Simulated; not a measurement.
# How long does r²SCAN take for C2H6BBe?

C2H6BBe has 10 atoms, and is taken here as neutral and with spin multiplicity 2. A run at the r²SCAN-D4/def2-SVP level (81 basis functions) finished in 4.2 s, on 1 thread of an Arm Neoverse V1. Every run below took under ten seconds.

Neighbour distances include: C–C 1.52 Å, B–C 1.55 to 1.67 Å, Be–C 1.93 Å, Be–B 1.79 Å. Single points, run with an electronic-structure code. Settings: unrestricted. Each one ran with 1 thread of an Arm Neoverse V1.

| Method | Basis | Energy (hartree) | Wall time | Notes |
| --- | --- | --- | --- | --- |
| r²SCAN-D4 | def2-SVP (81 functions) | −119.15461 | 4.2 s | no search from other starts |
| HF | STO-3G (26 functions) | −117.00797 | 0.18 s |  |

No cost ratio is given, since the runs differ in settings.

The r²SCAN-D4/def2-SVP run was launched with `dft run input.yaml --threads 1 --pin off --max-ram 2610MiB --events-out events.jsonl --progress --plain --runs-dir runs`.

Each time is the wall time of a single run on a host shared with other jobs, which makes it rough. The times of the program are those of a development build of December 2026. Unless noted, its times include a search for a lower state from other starts. Results belong to these settings; their convergence is not shown here.
